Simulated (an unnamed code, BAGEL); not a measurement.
Timings for C2H4O2S: HF and CCSDT

C2H4O2S (SMILES COC(=O)S) has 9 atoms, and is taken here as neutral and with spin multiplicity 3, which need not be its ground state. A run at the CCSDT/STO-3G level (33 basis functions) took 40 s in the unnamed code, on 1 thread of an AMD EPYC 9R45 (Zen 5). Every run below took under a minute.

Neighbour distances: C–S 1.77 Å, C–O 1.20 to 1.43 Å, S–H 1.34 Å, C–H 1.09 Å. Single point with forces, computed with the unnamed code. Settings: STO-3G (33 functions); unrestricted; scalar-relativistic; low accuracy setting. CCSDT (9 frozen orbitals) took 40 s on 1 thread of an AMD EPYC 9R45 (Zen 5). Result: energy −619.00083 hartree, correlation energy −0.21784 hartree.

The geometry is the same as above. Single point, computed with BAGEL 1.2.2. Settings: STO-3G (33 functions); unrestricted; density fitting with qzvpp-jkfit. HF took 1.9 s on 1 thread of an Arm Neoverse V1. Result: energy −617.81426 hartree, dipole 1.65 D.

The CCSDT run was launched with:
    dft run molecule.yaml --threads 1 --pin off --max-ram 2610MiB --events-out events.jsonl --progress --plain --runs-dir runs

Each time is the wall time of a single run on a host shared with other jobs, which makes it rough. The times of the unnamed code are those of a development build of December 2026. Unless noted, its times include a search for a lower state from other starts. The results hold for the settings shown, and need not be converged.
